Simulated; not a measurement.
# The cost of calculations on C26H36O8

C26H36O8 has 70 atoms, and is taken here with a charge of +1 and with spin multiplicity 2. A run at the PBE0-D4/def2-SVP level (656 basis functions) needed 29 s, on one NVIDIA H100 GPU and 2 threads of an AMD EPYC 7R13 (Zen 3). Every run below took under a minute.

Neighbour distances: C–O 1.20 to 1.45 Å, C–C 1.40 to 1.57 Å, C–H 1.10 to 1.11 Å. Single points, computed with an electronic-structure code. Settings: def2-SVP (656 functions); unrestricted; no search from other starts; density fitting. Each run used one NVIDIA H100 GPU and 2 threads of an AMD EPYC 7R13 (Zen 3).
- BLYP-D4 (started from an earlier run): 20 s; energy −1612.36771 hartree
- PBE-D4 (started from an earlier run): 17 s; energy −1610.97155 hartree
- PBE0-D4: 29 s; energy −1611.04955 hartree

No ratio to PBE-D4 is drawn for PBE0-D4, since the runs differ in settings.

The PBE0-D4 run was launched with `dft run in.yaml --threads 2 --pin off --events-out ev --progress --plain --max-ram 22528MiB --backend cuda --devices 0, --max-vram 18GiB`.

Each time is the wall time of a single run on a shared host, where other jobs can slow it. Other jobs may have used the GPU too. The program was a development build of December 2026, and later builds may differ in speed. The results hold for the settings shown, and need not be converged.
